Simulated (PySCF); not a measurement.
# C17H12NO at 3 levels of theory: results, times and hardware

C17H12NO (SMILES Oc1ccc2c(ccc3c[n+]4ccccc4cc32)c1) has 31 atoms, and is taken here with a charge of +1 and with spin multiplicity 1. An NMR calculation at the B3LYP/pcSseg-1 level (383 basis functions) took 9.3 min in PySCF, on 1 thread of an AMD EPYC 9R14 (Zen 4).

Neighbour distances include: C–O 1.34 Å, C–N 1.35 to 1.38 Å, C–C 1.35 to 1.44 Å, O–H 0.97 Å. NMR calculations, run with PySCF 2.14.0 (with in-house routines). Settings: pcSseg-1 (383 functions); density fitting. Each one ran with 1 thread of an AMD EPYC 9R14 (Zen 4).
- PBE: 11 min; mean C shielding 49.0 ppm, mean H shielding 23.41 ppm, HOMO–LUMO gap 2.20 eV
- B3LYP: 9.3 min; mean C shielding 45.2 ppm, mean H shielding 23.56 ppm, HOMO–LUMO gap 3.43 eV
- PBE0: 7.2 min; mean C shielding 51.0 ppm, mean H shielding 23.29 ppm, HOMO–LUMO gap 3.75 eV

No ratio to PBE is drawn for B3LYP or PBE0, because of possibly different loads on the hosts. A busy host probably lengthened the runs of PBE, B3LYP and PBE0.

Each time is the wall time of a single run on a host shared with other jobs, which makes it rough. Results belong to these settings; their convergence is not shown here.
